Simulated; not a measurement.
# How long does CCSD(T) take for C3H6FNa?

C3H6FNa has 11 atoms, and is taken here as neutral and with spin multiplicity 1. A run at the CCSD(T)/def2-SVP level (101 basis functions) needed 9.0 s, on 2 threads of an Arm Neoverse V2.

Neighbour distances: Na–F 1.90 Å, Na–C 2.67 Å, C–C 1.49 to 1.52 Å, C–H 1.09 to 1.10 Å. Single points, computed with an electronic-structure code. Each one ran with 2 threads of an Arm Neoverse V2.

| Method | Basis | Energy (hartree) | Correlation energy (hartree) | Wall time | Notes |
| --- | --- | --- | --- | --- | --- |
| MP2 | def2-TZVPP (240 functions) | −379.43707 | −0.95751 | 3.9 s | 5 frozen orbitals |
| CCSD(T) | def2-SVP (101 functions) | −378.85220 | −0.68619 | 9.0 s | 5 frozen orbitals |

No ratio is drawn from the two times, since the runs differ in settings.

Another geometry was used too. Neighbour distances: Na–F 1.74 Å, Na–C 2.61 to 2.65 Å, C–C 1.49 to 1.50 Å, C–H 1.08 Å. Single point, run with an electronic-structure code. Settings: def2-SVP (101 functions); no search from other starts. r²SCAN-D4 took 1.7 s on 2 threads of an Arm Neoverse V2. Result: energy −379.68985 hartree.

The CCSD(T)/def2-SVP run was launched with `dft run input.yaml --threads 2 --pin off --max-ram 4350MiB --events-out events.jsonl --progress --plain --runs-dir runs`.

Times are wall-clock times, each measured once on a shared host, where other jobs can slow it. The program was a development build of December 2026, and later builds may differ in speed. Unless noted, its times include a search for a lower state from other starts. Results belong to these settings; their convergence is not shown here.
